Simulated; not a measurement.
Timings for BH3S2O: PBE, CCSD(T) and more

BH3S2O (SMILES BOSS) has 7 atoms, and is taken here as neutral and with spin multiplicity 1. A run at the CCSD(T)/def2-TZVPP level (188 basis functions) needed 66 s, on 2 threads of an Arm Neoverse V1. Every run below took under five minutes.

Neighbour distances include: S–S 1.99 Å, S–O 1.68 Å, B–O 1.35 Å, S–H 1.35 Å. Single points, computed with an electronic-structure code. Settings: def2-TZVPP (188 functions). Each run used 2 threads of an Arm Neoverse V1.

Method     Energy (hartree)  Correlation energy (hartree)  HOMO–LUMO gap (eV)  Wall time  Notes
PBE-D4     −897.88475        –                             –                   2.3 s
r²SCAN-D4  −898.23147        –                             –                   6.0 s
B3LYP-D4   −898.39138        –                             –                   3.6 s
PBE0-D4    −897.94770        –                             6.17                3.6 s
ωB97M-V    −898.25910        –                             –                   11 s
CCSD(T)    −897.19162        −0.76437                      –                   66 s       12 frozen orbitals

With matching settings and hardware, r²SCAN-D4 took about 2.7 times as long as PBE-D4, ωB97M-V about 4.9 times and CCSD(T) about 29 times.

The CCSD(T) run was launched with:
    dft run in.yaml --threads 2 --pin off --events-out ev --progress --plain --max-ram 4352MiB

Each time is the wall time of a single run on a shared host, where other jobs can slow it. The program was a development build of December 2026, and later builds may differ in speed. Unless noted, its times include a search for a lower state from other starts. The results hold for the settings shown, and need not be converged.
